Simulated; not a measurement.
# CNS: results and run times by method

CNS (SMILES N#C[S-]) has 3 atoms, and is taken here with a charge of −1 and with spin multiplicity 1. A run at the CCSD(T)/def2-QZVPPD level (205 basis functions) took 2.5 s, on one NVIDIA H100 GPU and 2 threads of an AMD EPYC 7R13 (Zen 3). Every run below took under a minute.

Neighbour distances: C–S 1.65 Å, C–N 1.17 Å. Single points, run with an electronic-structure code.

| Method | Basis | Energy (hartree) | Correlation energy (hartree) | HOMO–LUMO gap (eV) | Wall time | Hardware | Notes |
| --- | --- | --- | --- | --- | --- | --- | --- |
| LDA | def2-TZVPPD (125 functions) | −489.01002 | – | 3.85 | 0.45 s | 2 threads, AMD EPYC 7R13 (Zen 3) |  |
| BLYP-D4 | def2-TZVPPD (125 functions) | −491.15315 | – | 3.49 | 0.76 s | 2 threads, AMD EPYC 7R13 (Zen 3) |  |
| B97M-V | def2-TZVPPD (125 functions) | −491.05233 | – | 3.91 | 2.0 s | 2 threads, AMD EPYC 7R13 (Zen 3) |  |
| r²SCAN-D4 | def2-TZVPPD (125 functions) | −491.08411 | – | 4.34 | 1.5 s | 2 threads, AMD EPYC 7R13 (Zen 3) | also forces |
| HSE06-D4 | def2-TZVPPD (125 functions) | −490.90176 | – | 4.48 | 1.1 s | 2 threads, AMD EPYC 7R13 (Zen 3) |  |
| LC-ωPBE | def2-TZVPPD (125 functions) | −490.97064 | – | 8.39 | 0.85 s | 2 threads, AMD EPYC 7R13 (Zen 3) |  |
| PBE0-D4 | def2-TZVPPD (125 functions) | −490.91373 | – | 5.09 | 0.80 s | 2 threads, AMD EPYC 7R13 (Zen 3) |  |
| B2PLYP | def2-TZVPPD (125 functions) | −490.96984 | – | – | 1.6 s | 2 threads, AMD EPYC 7R13 (Zen 3) | 7 frozen orbitals |
| RPA@PBE | def2-TZVPPD (125 functions) | −490.71896 | −0.80906 | – | 1.3 s | 2 threads, AMD EPYC 7R13 (Zen 3) | 7 frozen orbitals |
| CCSD(T) | def2-TZVPPD (125 functions) | −490.50338 | −0.55953 | – | 3.1 s | 2 threads, AMD EPYC 7R13 (Zen 3) | 7 frozen orbitals |
| CCSD(T) | def2-QZVPPD (205 functions) | −490.55190 | −0.59391 | – | 2.5 s | 1 × NVIDIA H100 + 2 threads, AMD EPYC 7R13 (Zen 3) | 7 frozen orbitals |

With matching settings and hardware, B2PLYP/def2-TZVPPD took about 0.78 times as long as B97M-V/def2-TZVPPD, RPA@PBE/def2-TZVPPD about 0.65 times and CCSD(T)/def2-TZVPPD about 1.5 times. A ratio under one can come from fewer iterations or a quieter host. No ratio to B97M-V/def2-TZVPPD is drawn for LC-ωPBE/def2-TZVPPD, PBE0-D4/def2-TZVPPD or CCSD(T)/def2-QZVPPD, because of different hardware or settings or a very short run.

Neighbour distances at the start: C–S 1.65 Å, C–N 1.17 Å. Geometry optimisations, computed with an electronic-structure code. Settings: def2-TZVPPD (125 functions). Each one ran with 2 threads of an Intel Xeon at 2.5 GHz (Skylake/Cascade Lake).

| Method | Energy (hartree) | Correlation energy (hartree) | Wall time | Notes |
| --- | --- | --- | --- | --- |
| PBE-D4 | −490.88973 | – | 15 s |  |
| r²SCAN-D4 | −491.08419 | – | 19 s |  |
| B3LYP-D4 | −491.18579 | – | 17 s |  |
| B2PLYP | −490.97000 | – | 54 s | 7 frozen orbitals |
| MP2 | −490.46563 | −0.52502 | 33 s | 7 frozen orbitals |

No ratio to PBE-D4 is drawn for the higher levels, because of different settings or possibly different numbers of steps.

The CCSD(T)/def2-QZVPPD run was launched with `dft run in.yaml --threads 2 --pin off --events-out ev --progress --plain --max-ram 32768MiB --backend cuda --devices 0, --max-vram 18GiB`.

Each time is the wall time of a single run on a shared host, where other jobs can slow it. Other jobs may have used the GPU too. The program was a development build of December 2026, and later builds may differ in speed. Unless noted, its times include a search for a lower state from other starts. The results hold for the settings shown, and need not be converged.
